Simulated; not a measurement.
# How long does r²SCAN take for C5H6BCl?

C5H6BCl (SMILES C#CCC=CBCl) has 13 atoms, and is taken here as neutral and with spin multiplicity 1. A run at the r²SCAN-D4/def2-SVP level (132 basis functions) needed 1.6 s, on 4 threads of an Arm Neoverse V1. Every run below took under ten seconds.

Neighbour distances include: B–Cl 1.70 Å, C–C 1.20 to 1.50 Å, B–C 1.54 Å, C–H 1.05 to 1.10 Å. Single points, run with an electronic-structure code. Hardware for each run: 4 threads of an Arm Neoverse V1.

| Method | Basis | Energy (hartree) | Wall time | Notes |
| --- | --- | --- | --- | --- |
| r²SCAN-D4 | def2-SVP (132 functions) | −678.66197 | 1.6 s | no search from other starts |
| HF | STO-3G (45 functions) | −669.38903 | 0.18 s |  |

No cost ratio is given, since the runs differ in settings.

The r²SCAN-D4/def2-SVP run was launched with `dft run input.yaml --threads 4 --pin off --max-ram 7830MiB --events-out events.jsonl --progress --plain --runs-dir runs`.

Each time is the wall time of a single run on a shared host, where other jobs can slow it. The program was a development build of December 2026, and later builds may differ in speed. Unless noted, its times include a search for a lower state from other starts. Results belong to these settings; their convergence is not shown here.
